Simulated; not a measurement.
# How long does CCSD(T) take for CH10GeSi2?

CH10GeSi2 (SMILES C[SiH2][GeH2][SiH3]) has 14 atoms, and is taken here as neutral and with spin multiplicity 1. A run at the CCSD(T)/def2-SVP level (132 basis functions) finished in 14 s, on 2 threads of an Intel Xeon Platinum 8375C (Ice Lake). Every run below took under a minute.

Neighbour distances include: Ge–Si 2.38 Å, Si–C 1.88 Å, Ge–H 1.54 Å, Si–H 1.49 to 1.50 Å. Single points, run with an electronic-structure code. Hardware for each run: 2 threads of an Intel Xeon Platinum 8375C (Ice Lake).

| Method | Basis | Energy (hartree) | Correlation energy (hartree) | HOMO–LUMO gap (eV) | Dipole (D) | Wall time | Notes |
| --- | --- | --- | --- | --- | --- | --- | --- |
| PBE0 | def2-SVPD (186 functions) | −2699.08544 | – | 7.58 | 0.85 | 7.5 s | also forces |
| MP2 | def2-TZVPP (303 functions) | −2697.66997 | −0.70285 | – | – | 8.4 s | 20 frozen orbitals |
| CCSD(T) | def2-SVP (132 functions) | −2697.12805 | −0.67491 | – | – | 14 s | 20 frozen orbitals |

No ratio to PBE0/def2-SVPD is drawn for MP2/def2-TZVPP or CCSD(T)/def2-SVP, since the runs differ in settings.

Another geometry was used too. Neighbour distances include: Ge–Si 2.34 to 2.35 Å, Si–C 1.90 Å, Ge–H 1.52 Å, Si–H 1.46 to 1.47 Å. Single point, computed with an electronic-structure code. Settings: def2-SVP (132 functions); no search from other starts. r²SCAN-D4 took 2.1 s on 2 threads of an Intel Xeon Platinum 8375C (Ice Lake). Result: energy −2699.55065 hartree.

The CCSD(T)/def2-SVP run was launched with `dft run input.yaml --threads 2 --pin off --max-ram 4350MiB --events-out events.jsonl --progress --plain --runs-dir runs`.

Times are wall-clock times, each measured once on a shared host, where other jobs can slow it. The program was a development build of December 2026, and later builds may differ in speed. Unless noted, its times include a search for a lower state from other starts. The results hold for the settings shown, and need not be converged.
